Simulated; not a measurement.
Timings for C2HGaN: PBE0 and CCSD(T)

C2HGaN has 5 atoms, and is taken here with a charge of +1 and with spin multiplicity 1. A run at the CCSD(T)/def2-TZVPP level (155 basis functions) took 16 s, on 1 thread of an AMD EPYC 9R45 (Zen 5). Every run below took under a minute.

Neighbour distances: Ga–C 2.47 Å, C–N 1.32 to 1.39 Å, C–C 1.39 Å, C–H 1.10 Å. Single points, computed with an electronic-structure code. Each one ran with 1 thread of an AMD EPYC 9R45 (Zen 5).

Method   Basis                       Energy (hartree)  Correlation energy (hartree)  HOMO–LUMO gap (eV)  Wall time  Notes
PBE0     def2-TZVPD (174 functions)  −2055.67752       –                             5.34                2.8 s      also forces
CCSD(T)  def2-TZVPP (155 functions)  −2054.42267       −0.68815                      –                   16 s       12 frozen orbitals

No cost ratio is given, since the runs differ in settings.

The CCSD(T)/def2-TZVPP run was launched with:
    dft run input.yaml --threads 1 --pin off --max-ram 2610MiB --events-out events.jsonl --progress --plain --runs-dir runs

Each time is the wall time of a single run on a shared host, where other jobs can slow it. The program was a development build of December 2026, and later builds may differ in speed. Unless noted, its times include a search for a lower state from other starts. The results hold for the settings shown, and need not be converged.
